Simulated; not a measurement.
# What r²SCAN and CCSD(T) cost for Si3NH9S

Si3NH9S (SMILES N[SiH](S)[SiH2][SiH3]) has 14 atoms, and is taken here as neutral and with spin multiplicity 1. A run at the CCSD(T)/def2-SVP level (131 basis functions) needed 40 s, on 2 threads of an Intel Xeon at 2.5 GHz (Skylake/Cascade Lake). Every run below took under a minute.

Neighbour distances include: Si–S 2.19 Å, Si–Si 2.35 Å, Si–N 1.73 Å, S–H 1.35 Å. Single points, run with an electronic-structure code. Hardware for each run: 2 threads of an Intel Xeon at 2.5 GHz (Skylake/Cascade Lake).

| Method | Basis | Energy (hartree) | Correlation energy (hartree) | HOMO–LUMO gap (eV) | Dipole (D) | Wall time | Notes |
| --- | --- | --- | --- | --- | --- | --- | --- |
| PBE0 | def2-SVPD (191 functions) | −1325.89161 | – | 6.79 | 1.92 | 25 s | also forces |
| MP2 | def2-TZVPP (325 functions) | −1324.91725 | −0.77189 | – | – | 40 s | 21 frozen orbitals |
| CCSD(T) | def2-SVP (131 functions) | −1324.33393 | −0.70675 | – | – | 40 s | 21 frozen orbitals |

No ratio to PBE0/def2-SVPD is drawn for MP2/def2-TZVPP or CCSD(T)/def2-SVP, since the runs differ in settings.

Another geometry was used too. Neighbour distances include: Si–S 2.17 Å, Si–Si 2.31 to 2.32 Å, Si–N 1.73 Å, S–H 1.32 Å. Single point, computed with an electronic-structure code. Settings: def2-SVP (131 functions); no search from other starts. r²SCAN-D4 took 8.8 s on 2 threads of an Intel Xeon at 2.5 GHz (Skylake/Cascade Lake). Result: energy −1326.29888 hartree, HOMO–LUMO gap 5.14 eV.

The CCSD(T)/def2-SVP run was launched with `dft run input.yaml --threads 2 --pin off --max-ram 5220MiB --events-out events.jsonl --progress --plain --runs-dir runs`.

Each time is the wall time of a single run on a host shared with other jobs, which makes it rough. The times of the program are those of a development build of December 2026. Unless noted, its times include a search for a lower state from other starts. Results belong to these settings; their convergence is not shown here.
